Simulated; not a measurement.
# How long does CCSD(T) take for CH2GeZn?

CH2GeZn (SMILES [ZnH][CH]=[Ge]) has 5 atoms, and is taken here as neutral and with spin multiplicity 1. A run at the CCSD(T)/def2-TZVP level (139 basis functions) finished in 35 s, on 1 thread of an Arm Neoverse V1. Every run below took under a minute.

Neighbour distances: Ge–C 1.78 Å, Zn–C 1.90 Å, Zn–H 1.54 Å, C–H 1.09 Å. Single points, computed with an electronic-structure code. Each run used 1 thread of an Arm Neoverse V1.
- PBE0 (def2-TZVPD, 160 functions; also forces): 10 s; energy −3895.09068 hartree, HOMO–LUMO gap 4.10 eV, dipole 0.87 D
- CCSD(T) (def2-TZVP, 139 functions; 15 frozen orbitals): 35 s; energy −3893.16710 hartree, correlation energy −1.03166 hartree

No ratio is drawn from the two times, since the runs differ in settings.

The CCSD(T)/def2-TZVP run was launched with `dft run input.yaml --threads 1 --pin off --max-ram 2610MiB --events-out events.jsonl --progress --plain --runs-dir runs`.

Each time is the wall time of a single run on a host shared with other jobs, which makes it rough. The times of the program are those of a development build of December 2026. Unless noted, its times include a search for a lower state from other starts. The results hold for the settings shown, and need not be converged.
